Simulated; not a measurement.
# What HF and r²SCAN cost for C7H5Cl

C7H5Cl (SMILES C#CC1(Cl)C=CC=C1) has 13 atoms, and is taken here as neutral and with spin multiplicity 1. A run at the r²SCAN-D4/def2-SVP level (141 basis functions) finished in 3.0 s, on 2 threads of an Arm Neoverse V2.

Neighbour distances: C–Cl 1.82 Å, C–C 1.20 to 1.50 Å, C–H 1.05 to 1.07 Å. Single points, run with an electronic-structure code. Each run used 2 threads of an Arm Neoverse V2.
- r²SCAN-D4 (def2-SVP, 141 functions; no search from other starts): 3.0 s; energy −729.29439 hartree, HOMO–LUMO gap 3.32 eV
- HF (STO-3G, 49 functions): 0.28 s; energy −719.16813 hartree

No cost ratio is given, since the runs differ in settings.

The r²SCAN-D4/def2-SVP run was launched with `dft run input.yaml --threads 2 --pin off --max-ram 5220MiB --events-out events.jsonl --progress --plain --runs-dir runs`.

Times are wall-clock times, each measured once on a host shared with other jobs, which makes it rough. The times of the program are those of a development build of December 2026. Unless noted, its times include a search for a lower state from other starts. The results hold for the settings shown, and need not be converged.
